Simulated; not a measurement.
# What PBE and r²SCAN cost for LaGa3

The system is a crystal of composition LaGa3. A run at the r²SCAN level (4 atoms, 10×10×10 k mesh) needed 43 s, on 1 thread of an Intel Xeon at 2.5 GHz (Skylake/Cascade Lake). Every run below took under a minute.

Starting cell: 4 atoms, space group Fm-3m, edges of 4.991 Å, angles of 60°, 21.98 Å³ per atom. Relaxation of cell and atoms, computed with an electronic-structure code. Settings: plane waves to 420 eV with PAW; a 5×5×5 k mesh; no spin polarisation. PBE took 19 s on 1 thread of an Intel Xeon at 2.5 GHz (Skylake/Cascade Lake). Result: relaxed volume 22.55 Å³/atom, no gap.

Another cell: 4 atoms, space group Fm-3m, edges of 5.014 Å, angles of 60°, 22.28 Å³ per atom. Single point with forces and stress, run with an electronic-structure code. Settings: plane waves to 500 eV with PAW; a 10×10×10 k mesh; no spin polarisation. r²SCAN took 43 s on 1 thread of an Intel Xeon at 2.5 GHz (Skylake/Cascade Lake). Result: no gap, pressure −1.3 GPa.

The r²SCAN run was launched with `dft run input.yaml --threads 1 --pin off --max-ram 2560MiB --backend cpu --events-out ev --progress --plain --runs-dir out`.

Times are wall-clock times, each measured once on a shared host, where other jobs can slow it. The program was a development build of December 2026, and later builds may differ in speed. The results hold for the settings shown, and need not be converged.
